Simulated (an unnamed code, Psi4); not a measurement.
# BH5S: results and run times by method

BH5S has 7 atoms, and is taken here as neutral and with spin multiplicity 1.

Neighbour distances at the start: S–H 1.35 to 1.38 Å, B–H 1.20 Å. No bond of normal length joins BH3 and H2S, which come within 1.87 Å. Geometry optimisation, computed with the unnamed code. Settings: def2-SVP (57 functions). B3LYP-D4 took 22 s on 1 thread of an Arm Neoverse V2. Result: energy −425.90084 hartree, dipole 4.16 D.

Another geometry was used too. Neighbour distances: S–H 1.38 Å, B–H 1.18 Å. No bond of normal length joins BH3 and H2S, which come within 2.41 Å. Single point, run with Psi4 1.11. Settings: cc-pVDZ (57 functions), CCSD(T) (6 frozen orbitals). Result: energy −425.38864 hartree, correlation energy −0.30117 hartree.

Neighbour distances at the start: S–H 1.35 to 1.38 Å, B–H 1.20 to 1.21 Å. No bond of normal length joins BH3 and H2S, which come within 1.87 Å. Geometry optimisation, run with the unnamed code. Settings: cc-pVDZ (57 functions). r²SCAN took 49 s on 1 thread of an Arm Neoverse N1. Result: energy −425.96423 hartree, dipole 4.05 D.

The CCSD(T)/cc-pVDZ run was launched with `psi4 bh5s.inp bh5s.out -n 1`.

Times are wall-clock times, each measured once on a host shared with other jobs, which makes it rough. The unnamed code was a development build of December 2026, and later builds may differ in speed. Unless noted, its times include a search for a lower state from other starts. Results belong to these settings; their convergence is not shown here.
